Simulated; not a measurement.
# Sn3Sb2S3 at 3 levels of theory: results, times and hardware

The system is a crystal of composition Sn3Sb2S3. A run at the r²SCAN level (8 atoms, 6×6×6 k mesh) finished in 80 s, on 1 thread of an Intel Xeon 6975P-C (Granite Rapids). Every run below took under five minutes.

Cell: 8 atoms, space group Pm-3m, edges of 5.931 Å, angles of 90°, 26.07 Å³ per atom. Single points with forces, stress, bands on a path, DOS, Bader charges, populations and fields on a grid, computed with an electronic-structure code. Settings: a 6×6×6 k mesh; no spin polarisation. Each one ran with 1 thread of an Intel Xeon 6975P-C (Granite Rapids).
- PBE (plane waves to 420 eV with PAW): 68 s; no gap, pressure 0.0 GPa
- PBEsol (plane waves to 420 eV with PAW): 60 s; no gap, pressure −3.0 GPa
- r²SCAN (plane waves to 500 eV with PAW): 80 s; no gap, pressure −1.3 GPa

No ratio to PBE is drawn for r²SCAN, since the runs differ in settings.

The r²SCAN run was launched with `dft run input.yaml --threads 1 --pin off --max-ram 2560MiB --backend cpu --events-out ev --progress --plain --runs-dir out`.

Times are wall-clock times, each measured once on a host shared with other jobs, which makes it rough. The program was a development build of December 2026, and later builds may differ in speed. The results hold for the settings shown, and need not be converged.
